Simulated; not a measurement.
Si47SbCl8 at 2 levels of theory: results, times and hardware

The system is a slab of composition Si47SbCl8. A run at the HSE06 level (56 atoms, 2×2×1 k mesh) finished in 69 s, on one NVIDIA GB200 GPU and 8 threads of an Arm Neoverse V2.

Cell: 56 atoms, edges of 7.683, 7.683 and 30.440 Å, angles of 90°. Single point with forces, populations and analysis of states, computed with an electronic-structure code. Settings: plane waves to 420 eV with PAW; a 2×2×1 k mesh; spin-polarised. HSE06 took 69 s on one NVIDIA GB200 GPU and 8 threads of an Arm Neoverse V2. Result: no gap, largest force 0.178 eV/Å, net moment 0.50 μB.

Starting cell: 56 atoms, edges of 7.683, 7.683 and 30.440 Å, angles of 90°. Its atoms' positions may differ from those above. Relaxation of the atoms, run with an electronic-structure code. Further output: populations. Settings: plane waves to 420 eV with PAW; a 3×3×1 k mesh; spin-polarised. PBEsol took 22 s on one NVIDIA GB200 GPU and 8 threads of an Arm Neoverse V2. Result: no gap.

The HSE06 run was launched with:
    dft run in.yaml --threads 8 --pin off --max-ram 118750MiB --runs-dir r --events-out ev --progress --plain --backend cuda --devices 0, --max-vram 170GiB

Times are wall-clock times, each measured once on a host shared with other jobs, which makes it rough. Other jobs may have used the GPU too. The program was a development build of December 2026, and later builds may differ in speed. With spin, its times can include a search for a lower state. Some runs may not have reached the lowest state. The results hold for the settings shown, and need not be converged.
